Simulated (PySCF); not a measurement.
The cost of calculations on C5H7BrO

C5H7BrO (SMILES CC=C(C)C(=O)Br) has 14 atoms, and is taken here as neutral and with spin multiplicity 1. An NMR calculation at the PBE0/pcSseg-1 level (178 basis functions) needed 22 s in PySCF, on 1 thread of an Arm Neoverse V1.

Neighbour distances: C–Br 1.98 Å, C–O 1.19 Å, C–C 1.35 to 1.50 Å, C–H 1.10 Å. NMR calculations, computed with PySCF 2.14.0 (with in-house routines). Settings: pcSseg-1 (178 functions); density fitting. Each one ran with 1 thread of an Arm Neoverse V1.

Method    Mean C shielding (ppm)  Mean H shielding (ppm)  HOMO–LUMO gap (eV)  Wall time  Notes
PBE0      77.6                    28.30                   5.73                22 s       continuum solvent, dimethylsulfoxide
mPW1PW91  77.9                    28.50                   5.87                21 s

No cost ratio is given, since the runs differ in settings.

Each time is the wall time of a single run on a shared host, where other jobs can slow it. Results belong to these settings; their convergence is not shown here.
